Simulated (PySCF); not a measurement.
C6H10FN: results and run times by method

C6H10FN (SMILES CCC(C)C(F)C#N) has 18 atoms, and is taken here as neutral and with spin multiplicity 1. An NMR calculation at the B97-2/pcSseg-1 level (186 basis functions) finished in 24 s in PySCF, on 1 thread of an Arm Neoverse V1. Every run below took under a minute.

Neighbour distances: C–F 1.38 Å, C–N 1.14 Å, C–C 1.45 to 1.54 Å, C–H 1.09 to 1.10 Å. NMR calculations, computed with PySCF 2.14.0 (with in-house routines). Settings: density fitting. Hardware for each run: 1 thread of an Arm Neoverse V1.

Method   Basis                     Mean C shielding (ppm)  Mean H shielding (ppm)  HOMO–LUMO gap (eV)  Wall time  Notes
B97-2    pcSseg-1 (186 functions)  134.5                   29.98                   8.66                24 s       continuum solvent, dichloromethane
LC-ωPBE  pcSseg-1 (186 functions)  139.8                   30.09                   14.45               46 s       also field gradients
PBE0     STO-3G (50 functions)     193.1                   31.67                   9.55                4.7 s

No ratio to B97-2/pcSseg-1 is drawn for LC-ωPBE/pcSseg-1 or PBE0/STO-3G, since the runs differ in settings.

Each time is the wall time of a single run on a host shared with other jobs, which makes it rough. Results belong to these settings; their convergence is not shown here.
